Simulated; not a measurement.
What PBE and HSE06 cost for Zr6O12

The system is a slab of composition Zr6O12. A run at the HSE06 level (18 atoms, 6×6×1 k mesh) finished in 2.1 min, on 4 threads of an Intel Xeon 6975P-C (Granite Rapids). Every run below took under five minutes.

Cell: 18 atoms, edges of 3.638, 3.638 and 29.180 Å, angles of 90°. Single points, run with an electronic-structure code. Settings: plane waves to 420 eV with PAW (an earlier set); no spin polarisation. Hardware for each run: 4 threads of an Intel Xeon 6975P-C (Granite Rapids).

Method  k mesh   Gap (eV)  Largest force (eV/Å)  Wall time  Notes
PBE     12×12×1  3.49      0.005                 38 s       also forces and fields on a grid
HSE06   6×6×1    4.96      –                     2.1 min

No cost ratio is given, since the runs differ in settings.

Another structure of this composition, at the start: 18 atoms, edges of 3.601, 3.601 and 29.028 Å, angles of 90°. Relaxation of the atoms, computed with an electronic-structure code. Settings: plane waves to 500 eV with PAW (an earlier set); a 7×7×1 k mesh; no spin polarisation. r²SCAN+rVV10 took 4.4 min on 4 threads of an Intel Xeon Platinum 8375C (Ice Lake). Result: gap 4.16 eV.

The HSE06 run was launched with:
    dft run input.yaml --threads 4 --pin off --max-ram 10240MiB --backend cpu --events-out ev --progress --plain --runs-dir out

Times are wall-clock times, each measured once on a shared host, where other jobs can slow it. The times of the program are those of a development build of December 2026. Gaps lie between the cell's highest filled and lowest empty level on the k mesh. Results belong to these settings; their convergence is not shown here.
